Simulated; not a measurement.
The cost of calculations on GeAs

GeAs has 2 atoms, and is taken here with a charge of −1 and with spin multiplicity 1. A run at the CCSDT(Q)/aug-cc-pVTZ level (118 basis functions) took 8.0 s, on one NVIDIA H100 GPU and 2 threads of an AMD EPYC 7R13 (Zen 3).

Neighbour distances: Ge–As 2.36 Å. Single points, computed with an electronic-structure code.

Method               Basis                        Energy (hartree)  Correlation energy (hartree)  Wall time  Hardware                                            Notes
BLYP                 aug-cc-pVDZ (72 functions)   −4312.99831       –                             7.0 s      1 thread, Intel Xeon at 2.5 GHz                     unrestricted
PBE                  aug-cc-pVDZ (72 functions)   −4312.23527       –                             7.0 s      1 thread, Intel Xeon at 2.5 GHz                     unrestricted
r²SCAN               aug-cc-pVDZ (72 functions)   −4312.85321       –                             28 s       1 thread, Intel Xeon at 2.5 GHz                     unrestricted
HF                   aug-cc-pVDZ (72 functions)   −4309.55433       –                             39 s       1 thread, Intel Xeon at 2.5 GHz                     unrestricted
B3LYP                aug-cc-pVDZ (72 functions)   −4312.96874       –                             13 s       1 thread, Intel Xeon at 2.5 GHz                     unrestricted
PBE0                 aug-cc-pVDZ (72 functions)   −4312.34100       –                             17 s       1 thread, Intel Xeon at 2.5 GHz                     unrestricted
ωB97M-V              aug-cc-pVDZ (72 functions)   −4312.63384       –                             48 s       1 thread, Intel Xeon at 2.5 GHz                     unrestricted
B2PLYP               aug-cc-pVDZ (72 functions)   −4312.04477       –                             36 s       1 thread, Intel Xeon at 2.5 GHz                     28 frozen orbitals; unrestricted
MP2                  aug-cc-pVDZ (72 functions)   −4309.74806       −0.21422                      23 s       1 thread, Intel Xeon at 2.5 GHz                     28 frozen orbitals
RPA@PBE              aug-cc-pVDZ (72 functions)   −4309.84640       −0.34511                      12 s       1 thread, Intel Xeon at 2.5 GHz                     28 frozen orbitals; unrestricted
FIC-NEVPT4(SD)(8,5)  STO-3G (36 functions)        −4260.90450       –                             7.5 s      1 thread, Intel Xeon at 2.5 GHz                     frozen core
CCSD(T)              aug-cc-pVDZ (72 functions)   −4309.77553       −0.24169                      39 s       1 thread, Intel Xeon at 2.5 GHz                     28 frozen orbitals
CCSD(T)              aug-cc-pVTZ (118 functions)  −4309.95491       −0.28263                      26 s       1 thread, AMD EPYC 7R13 (Zen 3)                     28 frozen orbitals; also forces
CCSDT(Q)             aug-cc-pVDZ (72 functions)   −4309.77844       −0.24461                      70 s       1 thread, Intel Xeon at 2.5 GHz                     28 frozen orbitals
CCSDT(Q)             aug-cc-pVTZ (118 functions)  −4309.95817       −0.28588                      8.0 s      1 × NVIDIA H100 + 2 threads, AMD EPYC 7R13 (Zen 3)  28 frozen orbitals

At the same numerical settings on the same kind of machine, CCSDT(Q)/aug-cc-pVDZ took about 3.1 times as long as MP2/aug-cc-pVDZ. No ratio to MP2/aug-cc-pVDZ is drawn for the other higher levels, because of different hardware or settings or possibly different loads on the hosts. ⟨S²⟩ of the unrestricted determinant reaches 1.19, against 0.00 for a pure spin state. CCSDT(Q)/aug-cc-pVTZ lies 3.26 millihartree below CCSD(T)/aug-cc-pVTZ.

The CCSDT(Q)/aug-cc-pVTZ run was launched with:
    dft run in.yaml --threads 2 --pin off --events-out ev --progress --plain --max-ram 24576MiB --backend cuda --devices 0, --max-vram 18GiB

Each time is the wall time of a single run on a host shared with other jobs, which makes it rough. Other jobs may have used the GPU too. The program was a development build of December 2026, and later builds may differ in speed. Unless noted, its times include a search for a lower state from other starts. The results hold for the settings shown, and need not be converged.
